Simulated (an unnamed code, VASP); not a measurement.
# How long does r²SCAN take for MoSi2?

The system is a crystal of composition MoSi2. A relaxation of cell and atoms at the r²SCAN+rVV10 level (6 atoms, 6×6×6 k mesh) took 37 min in VASP, with 1 MPI rank on an AMD EPYC (Zen 5).

Starting cell: 6 atoms, space group Fddd, edges of 5.906, 4.926 and 4.589 Å, angles of 76.6°, 54.2° and 49.1°, 13.23 Å³ per atom. Relaxation of cell and atoms, run with VASP 6.6.1. Settings: plane waves to 550 eV with PAW (Mo_sv, Si); a 6×6×6 k mesh; no spin polarisation. r²SCAN+rVV10 took 37 min with 1 MPI rank on an AMD EPYC (Zen 5). Result: relaxed volume 13.28 Å³/atom, no gap.

The time of r²SCAN+rVV10 includes a first relaxation with PBE, which took 8.1 min.

Starting cell: 6 atoms, space group Fddd, edges of 5.871, 4.930 and 4.583 Å, angles of 76.1°, 54.6° and 49.3°, 13.31 Å³ per atom. Relaxation of cell and atoms, computed with the unnamed code. Further output: fields on a grid. Settings: plane waves to 420 eV with PAW; a 6×6×6 k mesh; no spin polarisation; PBEsol. Result: relaxed volume 13.23 Å³/atom, no gap.

Each step of the r²SCAN+rVV10 run was launched with `mpirun -np 1 vasp_std > vasp.out`.

Times are wall-clock times, each measured once on a shared host, where other jobs can slow it. The results hold for the settings shown, and need not be converged.
